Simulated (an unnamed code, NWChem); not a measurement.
# C8H10S: results and run times by method

C8H10S (SMILES CCSc1ccccc1) has 19 atoms, and is taken here as neutral and with spin multiplicity 1.

Neighbour distances: C–S 1.76 to 1.80 Å, C–C 1.38 to 1.52 Å, C–H 1.08 to 1.09 Å. Single points, computed with the unnamed code.

| Method | Basis | Energy (hartree) | Correlation energy (hartree) | HOMO–LUMO gap (eV) | Dipole (D) | Wall time | Hardware | Notes |
| --- | --- | --- | --- | --- | --- | --- | --- | --- |
| PBE-D4 | 3-21G (105 functions) | −704.80965 | – | 4.17 | – | 8.1 s | 1 thread, Arm Neoverse V2 |  |
| r²SCAN | def2-TZVP (345 functions) | −708.97399 | – | – | – | 11 s | 1 thread, AMD EPYC 9R45 (Zen 5) |  |
| HF | def2-SVP (180 functions) | −705.94309 | – | 11.58 | 1.53 | 52 s | 1 thread, Intel Xeon Platinum 8488C (Sapphire Rapids) | also forces |
| B3LYP | 6-31G* (159 functions) | −709.06187 | – | 5.60 | 1.47 | 51 s | 1 thread, Intel Xeon Platinum 8488C (Sapphire Rapids) | also forces |
| PBE0 | def2-SVP (180 functions) | −708.20379 | – | 5.82 | 1.43 | 68 s | 1 thread, Intel Xeon Platinum 8488C (Sapphire Rapids) | also forces |
| MP2 | STO-3G (59 functions) | −698.70812 | −0.47588 | – | – | 13 s | 1 thread, Intel Xeon Platinum 8488C (Sapphire Rapids) | 13 frozen orbitals; also forces |
| FIC-NEVPT4(SD)(4,4) | STO-3G (59 functions) | −698.81432 | – | – | – | 31 s | 1 thread, Intel Xeon Platinum 8488C (Sapphire Rapids) | frozen core; density fitting |

No ratio to PBE-D4/3-21G is drawn for the higher levels, since the runs differ in hardware and settings.

The geometry is the same as above. Single points with forces, run with NWChem 7.3.0.

| Method | Basis | Energy (hartree) | Correlation energy (hartree) | HOMO–LUMO gap (eV) | Dipole (D) | Notes |
| --- | --- | --- | --- | --- | --- | --- |
| PBE | def2-SVPD | −708.14758 | – | – | – |  |
| PBE0 | 6-311G** (230 functions) | −708.62699 | – | 5.84 | 1.51 |  |
| MP2 | STO-3G (59 functions) | −698.70812 | −0.47588 | – | – | 13 frozen orbitals |

No ratio to PBE/def2-SVPD is drawn for PBE0/6-311G** or MP2/STO-3G, since the runs differ in hardware and settings.

Another geometry was used too. Neighbour distances: C–S 1.76 to 1.80 Å, C–C 1.38 to 1.52 Å, C–H 1.08 to 1.19 Å. The geometry need not be a minimum. Single points, computed with the unnamed code. Settings: STO-3G (59 functions). Each one ran with 1 thread of an Arm Neoverse V2.

| Method | Energy (hartree) | Correlation energy (hartree) | Wall time | Notes |
| --- | --- | --- | --- | --- |
| PBEsol | −698.34625 | – | 3.3 s |  |
| BCCD(T) | −698.82229 | −0.59901 | 3.9 s | 13 frozen orbitals |

No ratio is drawn from the two times, since the runs differ in settings.

The PBE0/6-311G** run was launched with `nwchem a.nw > a.out`.

Times are wall-clock times, each measured once on a host shared with other jobs, which makes it rough. The unnamed code was a development build of December 2026, and later builds may differ in speed. Unless noted, its times include a search for a lower state from other starts. The results hold for the settings shown, and need not be converged.
